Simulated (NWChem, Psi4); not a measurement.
# How long does MP2 take for C3HF?

C3HF (SMILES C#C[C]F) has 5 atoms, and is taken here as neutral and with spin multiplicity 3, which need not be its ground state. A run at the MP2/cc-pVTZ level (134 basis functions) finished in 2.0 s in Psi4, on 1 thread of an AMD EPYC 9R45 (Zen 5).

Neighbour distances: C–F 1.30 Å, C–C 1.26 to 1.28 Å, C–H 1.05 Å. Single points with forces, run with NWChem 7.3.0. Settings: unrestricted.

| Method | Basis | Energy (hartree) | Dipole (D) | Notes |
| --- | --- | --- | --- | --- |
| M06-L | 6-311G (55 functions) | −214.53007 | 1.30 |  |
| HF | 3-21G (38 functions) | −212.29437 | – |  |
| B3LYP | 6-31G* | −214.54612 | – | Cartesian functions |

No ratio to M06-L/6-311G is drawn for B3LYP/6-31G*, since the runs differ in hardware and settings. ⟨S²⟩ of the unrestricted determinant reaches 2.41, against 2.00 for a pure spin state.

Another geometry was used too. Neighbour distances: C–F 1.31 Å, C–C 1.24 to 1.33 Å, C–H 1.06 Å. Single point, run with Psi4 1.11. Settings: cc-pVTZ (134 functions); unrestricted; density fitting; density fitting for correlation. MP2 (4 frozen orbitals) took 2.0 s on 1 thread of an AMD EPYC 9R45 (Zen 5). Result: energy −214.15627 hartree, correlation energy −0.61636 hartree.

⟨S²⟩ of the unrestricted determinant reaches 2.37, against 2.00 for a pure spin state.

The MP2/cc-pVTZ run was launched with `python job.py`.

Each time is the wall time of a single run on a host shared with other jobs, which makes it rough. Results belong to these settings; their convergence is not shown here.
